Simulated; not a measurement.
# Cr2CoO4 at 2 levels of theory: results, times and hardware

The system is a crystal of composition Cr2CoO4. A run at the r²SCAN level (14 atoms, 6×6×6 k mesh) finished in 8.9 s, on 4 threads of an Intel Xeon 6975P-C (Granite Rapids). Every run below took under ten seconds.

Cell: 14 atoms, space group Fd-3m, edges of 5.893 Å, angles of 60°, 10.34 Å³ per atom. Single points with forces and stress, computed with an electronic-structure code. Settings: a 6×6×6 k mesh; no spin polarisation. Each one ran with 4 threads of an Intel Xeon 6975P-C (Granite Rapids).

| Method | Basis | Gap (eV) | Pressure (GPa) | Largest force (eV/Å) | Wall time | Notes |
| --- | --- | --- | --- | --- | --- | --- |
| PBE | PAW (an earlier set), 420 eV | none | −13.4 | 0.640 | 4.3 s |  |
| r²SCAN | PAW (an earlier set), 500 eV | none | −19.0 | 0.559 | 8.9 s | also fields on a grid |

No ratio is drawn from the two times, since the runs differ in settings. The forces show that the atoms are well away from equilibrium.

The r²SCAN run was launched with `dft run input.yaml --threads 4 --pin off --max-ram 10240MiB --backend cpu --events-out ev --progress --plain --runs-dir out`.

Times are wall-clock times, each measured once on a shared host, where other jobs can slow it. The program was a development build of December 2026, and later builds may differ in speed. Results belong to these settings; their convergence is not shown here.
